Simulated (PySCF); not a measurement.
Timings for C5H11NS: PBE0 and B3LYP

C5H11NS (SMILES CSC=CCCN) has 18 atoms, and is taken here as neutral and with spin multiplicity 1. An NMR calculation at the B3LYP/pcSseg-1 level (181 basis functions) finished in 27 s in PySCF, on 1 thread of an Intel Xeon at 2.8 GHz. Every run below took under a minute.

Neighbour distances include: C–S 1.76 to 1.82 Å, C–N 1.45 Å, C–C 1.33 to 1.53 Å, N–H 1.01 to 1.02 Å. NMR calculations, run with PySCF 2.14.0 (with in-house routines). Settings: pcSseg-1 (181 functions); density fitting; continuum solvent, chloroform. Hardware for each run: 1 thread of an Intel Xeon at 2.8 GHz.

Method  Mean C shielding (ppm)  Mean H shielding (ppm)  HOMO–LUMO gap (eV)  Wall time
B3LYP   105.0                   29.02                   5.86                27 s
PBE0    111.3                   28.91                   6.29                27 s

Times are wall-clock times, each measured once on a shared host, where other jobs can slow it. The results hold for the settings shown, and need not be converged.
